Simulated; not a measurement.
# The cost of calculations on C4H4ClNO

C4H4ClNO (SMILES Cc1ncoc1Cl) has 11 atoms, and is taken here as neutral and with spin multiplicity 1. A run at the CCSD(T)/def2-SVP level (122 basis functions) finished in 38 s, on 2 threads of an Intel Xeon at 2.5 GHz (Skylake/Cascade Lake). Every run below took under a minute.

Neighbour distances include: C–Cl 1.70 Å, C–O 1.37 Å, C–N 1.30 to 1.39 Å, C–C 1.38 to 1.49 Å. Single points, computed with an electronic-structure code. Each one ran with 2 threads of an Intel Xeon at 2.5 GHz (Skylake/Cascade Lake).

| Method | Basis | Energy (hartree) | Correlation energy (hartree) | Wall time | Notes |
| --- | --- | --- | --- | --- | --- |
| MP2 | def2-TZVPP (284 functions) | −743.96117 | −1.26180 | 28 s | 11 frozen orbitals |
| CCSD(T) | def2-SVP (122 functions) | −743.30267 | −1.08712 | 38 s | 11 frozen orbitals |

No ratio is drawn from the two times, since the runs differ in settings.

Another geometry was used too. Neighbour distances include: C–Cl 1.70 Å, C–O 1.34 to 1.36 Å, C–N 1.29 to 1.37 Å, C–C 1.37 to 1.48 Å. Single point, computed with an electronic-structure code. Settings: def2-SVP (122 functions); no search from other starts. r²SCAN-D4 took 3.6 s on 2 threads of an Intel Xeon at 2.5 GHz (Skylake/Cascade Lake). Result: energy −744.44902 hartree, HOMO–LUMO gap 4.89 eV.

The CCSD(T)/def2-SVP run was launched with `dft run input.yaml --threads 2 --pin off --max-ram 5220MiB --events-out events.jsonl --progress --plain --runs-dir runs`.

Each time is the wall time of a single run on a host shared with other jobs, which makes it rough. The program was a development build of December 2026, and later builds may differ in speed. Unless noted, its times include a search for a lower state from other starts. The results hold for the settings shown, and need not be converged.
